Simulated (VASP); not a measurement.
# The cost of calculations on CeO

The system is a crystal of composition CeO. A run at the r²SCAN level (2 atoms, 12×12×12 k mesh) needed 5.0 min in VASP, with 1 MPI rank on an Intel Xeon.

Cell: 2 atoms, space group F-43m, edges of 3.884 Å, angles of 60°, 20.72 Å³ per atom. Single points with fields on a grid, computed with VASP 6.6.1. Settings: a 12×12×12 k mesh.

| Method | Basis | Gap (eV) | Pressure (GPa) | Net moment (μB) | Wall time | Hardware | Notes |
| --- | --- | --- | --- | --- | --- | --- | --- |
| PBE | PAW (Ce, O), 600 eV | 0.02 | 0.1 | – | 57 s | 1 MPI rank, AMD EPYC (Zen 5) | no spin polarisation |
| r²SCAN | PAW (Ce, O), 800 eV | none | −0.3 | 1.93 | 5.0 min | 1 MPI rank, Intel Xeon | spin-polarised; also populations |

No ratio is drawn from the two times, since the runs differ in hardware and settings. The time of r²SCAN includes a first step with PBE, which took 83 s.

Each step of the r²SCAN run was launched with `mpirun -np 1 vasp_std > vasp.out`.

Times are wall-clock times, each measured once on a host shared with other jobs, which makes it rough. Gaps are read on the k mesh, which can miss the band edges. Some runs may not have reached the lowest state. Results belong to these settings; their convergence is not shown here.
